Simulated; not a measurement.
C6H3FGe at 2 levels of theory: results, times and hardware

C6H3FGe has 11 atoms, and is taken here as neutral and with spin multiplicity 1. A run at the r²SCAN-D4/def2-SVP level (145 basis functions) took 3.6 s, on 2 threads of an Arm Neoverse V1. Every run below took under ten seconds.

Neighbour distances: Ge–F 1.82 Å, C–C 1.21 to 1.35 Å, Ge–H 1.68 Å, C–H 1.05 Å. No bond of normal length joins C6H2 and GeHF, which come within 2.64 Å. Single points, run with an electronic-structure code. Hardware for each run: 2 threads of an Arm Neoverse V1.

Method     Basis                     Energy (hartree)  HOMO–LUMO gap (eV)  Wall time  Notes
r²SCAN-D4  def2-SVP (145 functions)  −2406.39118       3.05                3.6 s      no search from other starts
HF         STO-3G (56 functions)     −2375.62671       –                   0.46 s

No cost ratio is given, since the runs differ in settings.

The r²SCAN-D4/def2-SVP run was launched with:
    dft run input.yaml --threads 2 --pin off --max-ram 6090MiB --events-out events.jsonl --progress --plain --runs-dir runs

Times are wall-clock times, each measured once on a shared host, where other jobs can slow it. The program was a development build of December 2026, and later builds may differ in speed. Unless noted, its times include a search for a lower state from other starts. The results hold for the settings shown, and need not be converged.
